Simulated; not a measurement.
# C3H5FSi at 2 levels of theory: results, times and hardware

C3H5FSi (SMILES FC1C=C[SiH2]1) has 10 atoms, and is taken here as neutral and with spin multiplicity 1. A geometry optimisation at the PBE0-D4/def2-TZVP level (191 basis functions) took 23 s, on 4 threads of an Arm Neoverse V1. Every run below took under a minute.

Neighbour distances at the start include: Si–C 1.88 to 1.95 Å, C–F 1.39 Å, C–C 1.36 to 1.52 Å, Si–H 1.50 to 1.51 Å. Geometry optimisation, computed with an electronic-structure code. Settings: def2-TZVP (191 functions). PBE0-D4 took 23 s on 4 threads of an Arm Neoverse V1. Result: energy −506.34542 hartree, dipole 1.86 D.

Neighbour distances at the start include: Si–C 1.90 to 1.91 Å, C–F 1.32 Å, C–C 1.45 to 1.53 Å, Si–H 1.43 to 1.51 Å. Geometry optimisation, run with an electronic-structure code. Settings: def2-SVP (99 functions). PBE-D4 took 7.5 s on 4 threads of an Arm Neoverse V1. Result: energy −505.95137 hartree, dipole 1.54 D.

The PBE0-D4/def2-TZVP run was launched with `dft run in.yaml --threads 4 --pin off --events-out ev --progress --plain --max-ram 10444MiB`.

Times are wall-clock times, each measured once on a host shared with other jobs, which makes it rough. The program was a development build of December 2026, and later builds may differ in speed. Unless noted, its times include a search for a lower state from other starts. The results hold for the settings shown, and need not be converged.
